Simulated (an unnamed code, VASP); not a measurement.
# Timings for Ga4AsP3: PBE, HSE06 and more

The system is a crystal of composition Ga4AsP3. A run at the HSE06 level (8 atoms, 4×4×4 k mesh) took 6.1 min in the unnamed code, on 4 threads of an Arm Neoverse V1.

Cell: 8 atoms, space group Cm, edges of 7.482, 7.482 and 6.717 Å, angles of 116.7°, 116.7° and 30.1°, 20.85 Å³ per atom. Single points with forces, stress and bands on a path, computed with the unnamed code. Settings: no spin polarisation. Hardware for each run: 4 threads of an Arm Neoverse V1.

| Method | Basis | k mesh | Gap (eV) | Pressure (GPa) | Largest force (eV/Å) | Wall time |
| --- | --- | --- | --- | --- | --- | --- |
| PBE | PAW, 420 eV | 8×8×4 | 1.14 | 2.5 | 0.059 | 31 s |
| r²SCAN | PAW, 500 eV | 8×8×4 | 1.51 | 0.0 | 0.002 | 48 s |
| HSE06 | PAW, 420 eV | 4×4×4 | 1.93 | 0.7 | 0.012 | 6.1 min |
| PBE0 | PAW, 420 eV | 4×4×4 | 2.58 | 0.5 | 0.010 | 5.9 min |

No ratio to PBE is drawn for r²SCAN, HSE06 or PBE0, since the runs differ in settings.

Starting cell: 8 atoms, space group Cm, edges of 3.908, 6.768 and 6.768 Å, angles of 99.6°, 90° and 106.8°, 21.10 Å³ per atom. Relaxations of cell and atoms, run with VASP 6.6.1. Settings: plane waves to 600 eV with PAW (As, Ga_d, P); no spin polarisation.

| Method | k mesh | Relaxed volume (Å³/atom) | Gap (eV) |
| --- | --- | --- | --- |
| PBEsol | 2×2×2 | 20.95 | 0.65 |
| r²SCAN | 7×7×4 | 20.83 | 1.77 |

The HSE06 run was launched with `dft run input.yaml --threads 4 --pin off --max-ram 6451MiB --backend cpu --events-out ev --progress --plain --runs-dir out`.

Each time is the wall time of a single run on a host shared with other jobs, which makes it rough. The times of the unnamed code are those of a development build of December 2026. Gaps are read on the k mesh, which can miss the band edges. The 2×2×2 mesh is coarse, and a denser one would cost more. The results hold for the settings shown, and need not be converged.
